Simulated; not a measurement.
# The cost of calculations on C5H5OS

C5H5OS (SMILES Oc1cc[s+]cc1) has 12 atoms, and is taken here with a charge of +1 and with spin multiplicity 1. A run at the CCSD(T)/def2-SVP level (127 basis functions) needed 25 s, on 2 threads of an Intel Xeon at 2.7 GHz. Every run below took under a minute.

Neighbour distances include: C–S 1.71 Å, C–O 1.31 Å, C–C 1.37 to 1.42 Å, O–H 0.97 Å. Single points, computed with an electronic-structure code. Hardware for each run: 2 threads of an Intel Xeon at 2.7 GHz.

| Method | Basis | Energy (hartree) | Correlation energy (hartree) | Wall time | Notes |
| --- | --- | --- | --- | --- | --- |
| MP2 | def2-TZVPP (298 functions) | −665.68639 | −1.17266 | 13 s | 11 frozen orbitals |
| CCSD(T) | def2-SVP (127 functions) | −665.09933 | −1.03470 | 25 s | 11 frozen orbitals |

No ratio is drawn from the two times, since the runs differ in settings.

Another geometry was used too. Neighbour distances include: C–S 1.70 Å, C–O 1.31 Å, C–C 1.36 to 1.41 Å, O–H 0.97 Å. Single point, run with an electronic-structure code. Settings: def2-SVP (127 functions); no search from other starts. r²SCAN-D4 took 2.5 s on 2 threads of an Intel Xeon at 2.7 GHz. Result: energy −666.19483 hartree.

The CCSD(T)/def2-SVP run was launched with `dft run input.yaml --threads 2 --pin off --max-ram 4350MiB --events-out events.jsonl --progress --plain --runs-dir runs`.

Times are wall-clock times, each measured once on a host shared with other jobs, which makes it rough. The times of the program are those of a development build of December 2026. Unless noted, its times include a search for a lower state from other starts. Results belong to these settings; their convergence is not shown here.
